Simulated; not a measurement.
# The cost of calculations on Nb3Te4

Nb3Te4 has 7 atoms, and is taken here with a charge of +1 and with spin multiplicity 1. A run at the RPA@PBE/def2-TZVP level (320 basis functions) took 56 s, on 6 threads of an Intel Xeon at 2.5 GHz, building on an earlier run.

Neighbour distances: Nb–Te 2.68 to 2.77 Å, Nb–Nb 2.67 Å. Single points, run with an electronic-structure code. Settings: no search from other starts. Hardware for each run: 6 threads of an Intel Xeon at 2.5 GHz.

| Method | Basis | Energy (hartree) | Correlation energy (hartree) | HOMO–LUMO gap (eV) | Wall time | Notes |
| --- | --- | --- | --- | --- | --- | --- |
| PBE-D4 | def2-TZVP (320 functions) | −1243.25906 | – | 1.09 | 21 s | core potential; started from an earlier run |
| r²SCAN-D4 | def2-TZVP (320 functions) | −1243.69028 | – | 1.35 | 36 s | core potential; started from an earlier run |
| HF | STO-3G (189 functions) | −37336.96822 | – | 8.73 | 30 s |  |
| HSE06-D4 | def2-TZVP (320 functions) | −1243.18220 | – | 2.01 | 48 s | core potential; started from an earlier run; also forces |
| PBE0-D4 | def2-TZVP (320 functions) | −1243.18828 | – | 2.75 | 34 s | core potential; started from an earlier run |
| B2PLYP | def2-TZVP (320 functions) | −1242.20040 | – | – | 59 s | 16 frozen orbitals; core potential; started from an earlier run |
| MP2 | def2-TZVP (320 functions) | −1240.34692 | −3.21421 | – | 87 s | 16 frozen orbitals; core potential; started from an earlier run |
| RPA@PBE | def2-TZVP (320 functions) | −1240.92869 | −3.93152 | – | 56 s | 16 frozen orbitals; core potential; started from an earlier run |

No ratio to PBE-D4/def2-TZVP is drawn for the higher levels, because of different settings or a start from an earlier run.

The RPA@PBE/def2-TZVP run was launched with `dft run in.yaml --threads 6 --pin off --events-out ev --progress --plain --max-ram 7833MiB`.

Each time is the wall time of a single run on a shared host, where other jobs can slow it. The program was a development build of December 2026, and later builds may differ in speed. The results hold for the settings shown, and need not be converged.
